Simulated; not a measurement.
# What r²SCAN and CCSD(T) cost for CHBO2

CHBO2 (SMILES O=[C]B[O-]) has 5 atoms, and is taken here with a charge of −1 and with spin multiplicity 2. A run at the CCSD(T)/def2-SVPD level (94 basis functions) finished in 14 s, on 2 threads of an Arm Neoverse V2. Every run below took under a minute.

Neighbour distances: C–O 1.19 Å, B–O 1.28 Å, B–C 1.62 Å, B–H 1.25 Å. Single points, run with an electronic-structure code. Settings: unrestricted. Each one ran with 2 threads of an Arm Neoverse V2.

| Method | Basis | Energy (hartree) | Correlation energy (hartree) | Wall time | Notes |
| --- | --- | --- | --- | --- | --- |
| PBE0 | def2-TZVPD (163 functions) | −213.88491 | – | 3.6 s | also forces |
| MP2 | def2-TZVPPD (171 functions) | −213.67949 | −0.70915 | 3.9 s | 4 frozen orbitals |
| CCSD(T) | def2-SVPD (94 functions) | −213.35741 | −0.62932 | 14 s | 4 frozen orbitals |

No ratio to PBE0/def2-TZVPD is drawn for MP2/def2-TZVPPD or CCSD(T)/def2-SVPD, since the runs differ in settings. The highest filled level lies above zero in at least one run, where the extra charge is then held only by the finite basis.

Another geometry was used too. Neighbour distances: C–O 1.21 Å, B–O 1.29 Å, B–C 1.50 Å, B–H 1.23 Å. Single point, run with an electronic-structure code. Settings: def2-SVPD (94 functions); unrestricted; no search from other starts. r²SCAN-D4 took 1.6 s on 2 threads of an Arm Neoverse V2. Result: energy −213.77336 hartree.

The CCSD(T)/def2-SVPD run was launched with `dft run input.yaml --threads 2 --pin off --max-ram 4350MiB --events-out events.jsonl --progress --plain --runs-dir runs`.

Each time is the wall time of a single run on a shared host, where other jobs can slow it. The times of the program are those of a development build of December 2026. Unless noted, its times include a search for a lower state from other starts. The results hold for the settings shown, and need not be converged.
